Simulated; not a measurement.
# How long does CCSD(T) take for Si2NH8O2F3?

Si2NH8O2F3 has 16 atoms, and is taken here as neutral and with spin multiplicity 1. A run at the CCSD(T)/def2-TZVPP level (382 basis functions) needed 21 s, on one NVIDIA H100 GPU and 4 threads of an AMD EPYC 7R13 (Zen 3). Every run below took under a minute.

Neighbour distances include: Si–F 1.59 to 1.61 Å, Si–O 1.66 to 1.98 Å, Si–N 1.81 Å, Si–H 1.48 Å. No bond of normal length joins Si2NH8O2F2 and F, which come within 1.17 Å. The geometry comes from a search for a transition state. Single points, run with an electronic-structure code.

| Method | Basis | Energy (hartree) | Correlation energy (hartree) | HOMO–LUMO gap (eV) | Wall time | Hardware | Notes |
| --- | --- | --- | --- | --- | --- | --- | --- |
| LDA | def2-TZVPP (382 functions) | −1083.29917 | – | – | 1.8 s | 1 × NVIDIA H100 + 4 threads, AMD EPYC 7R13 (Zen 3) |  |
| PBE-D4 | def2-TZVPP (382 functions) | −1088.25258 | – | – | 1.7 s | 1 × NVIDIA H100 + 4 threads, AMD EPYC 7R13 (Zen 3) |  |
| B97M-V | def2-TZVPP (382 functions) | −1088.74376 | – | – | 2.6 s | 1 × NVIDIA H100 + 4 threads, AMD EPYC 7R13 (Zen 3) |  |
| r²SCAN-D4 | def2-TZVPP (382 functions) | −1088.79318 | – | – | 1.8 s | 1 × NVIDIA H100 + 4 threads, AMD EPYC 7R13 (Zen 3) |  |
| HF | STO-3G (56 functions) | −1071.45355 | – | – | 0.36 s | 4 threads, AMD EPYC 7R13 (Zen 3) |  |
| B3LYP-D4 | def2-TZVPP (382 functions) | −1089.12900 | – | – | 3.2 s | 1 × NVIDIA H100 + 4 threads, AMD EPYC 7R13 (Zen 3) |  |
| PBE0-D4 | def2-TZVPP (382 functions) | −1088.31302 | – | 9.06 | 3.1 s | 1 × NVIDIA H100 + 4 threads, AMD EPYC 7R13 (Zen 3) |  |
| ωB97M-V | def2-TZVPP (382 functions) | −1088.87793 | – | – | 3.5 s | 1 × NVIDIA H100 + 4 threads, AMD EPYC 7R13 (Zen 3) |  |
| B2PLYP | def2-TZVPP (382 functions) | −1088.52716 | – | – | 2.4 s | 1 × NVIDIA H100 + 4 threads, AMD EPYC 7R13 (Zen 3) | 16 frozen orbitals |
| MP2 | def2-QZVPP (722 functions) | −1087.47713 | −1.89957 | – | 6.0 s | 1 × NVIDIA H100 + 4 threads, AMD EPYC 7R13 (Zen 3) | 16 frozen orbitals |
| RPA@PBE | def2-TZVPP (382 functions) | −1088.13032 | −2.70767 | – | 3.9 s | 1 × NVIDIA H100 + 4 threads, AMD EPYC 7R13 (Zen 3) | 16 frozen orbitals |
| CCSD(T) | def2-TZVPP (382 functions) | −1087.37317 | −1.83841 | – | 21 s | 1 × NVIDIA H100 + 4 threads, AMD EPYC 7R13 (Zen 3) | 16 frozen orbitals |

No ratio to PBE-D4/def2-TZVPP is drawn for the higher levels, because of different settings or a GPU on a shared host.

The CCSD(T)/def2-TZVPP run was launched with `dft run in.yaml --threads 4 --pin off --events-out ev --progress --plain --max-ram 46080MiB --backend cuda --devices 0, --max-vram 37GiB`.

Times are wall-clock times, each measured once on a shared host, where other jobs can slow it. Other jobs may have used the GPU too. The times of the program are those of a development build of December 2026. Unless noted, its times include a search for a lower state from other starts. The results hold for the settings shown, and need not be converged.
